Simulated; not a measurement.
# What PBE and r²SCAN cost for SmNi5

The system is a crystal of composition SmNi5. A run at the r²SCAN level (6 atoms, 8×8×8 k mesh) took 83 s, on 4 threads of an Arm Neoverse V2. Every run below took under five minutes.

Starting cell: 6 atoms, space group P6/mmm, edges of 4.928, 4.928 and 3.964 Å, angles of 90°, 90° and 120°, 13.90 Å³ per atom. Relaxation of cell and atoms, computed with an electronic-structure code. Further output: populations. Settings: plane waves to 690 eV with PAW (another set); a 12×12×10 k mesh; spin-polarised. PBE took 3.7 min on 4 threads of an Arm Neoverse V1. Result: relaxed volume 13.89 Å³/atom, no gap, net moment 1.51 μB.

Another cell: 6 atoms, space group P6/mmm, edges of 4.902, 4.902 and 3.919 Å, angles of 90°, 90° and 120°, 13.59 Å³ per atom. Single point with forces and stress, computed with an electronic-structure code. Settings: plane waves to 500 eV with PAW; an 8×8×8 k mesh; no spin polarisation. r²SCAN took 83 s on 4 threads of an Arm Neoverse V2. Result: no gap, pressure −2.8 GPa, largest force 0.054 eV/Å.

The r²SCAN run was launched with `dft run input.yaml --threads 4 --pin off --max-ram 7168MiB --backend cpu --events-out ev --progress --plain --runs-dir out`.

Each time is the wall time of a single run on a host shared with other jobs, which makes it rough. The times of the program are those of a development build of December 2026. With spin, its times can include a search for a lower state. Results belong to these settings; their convergence is not shown here.
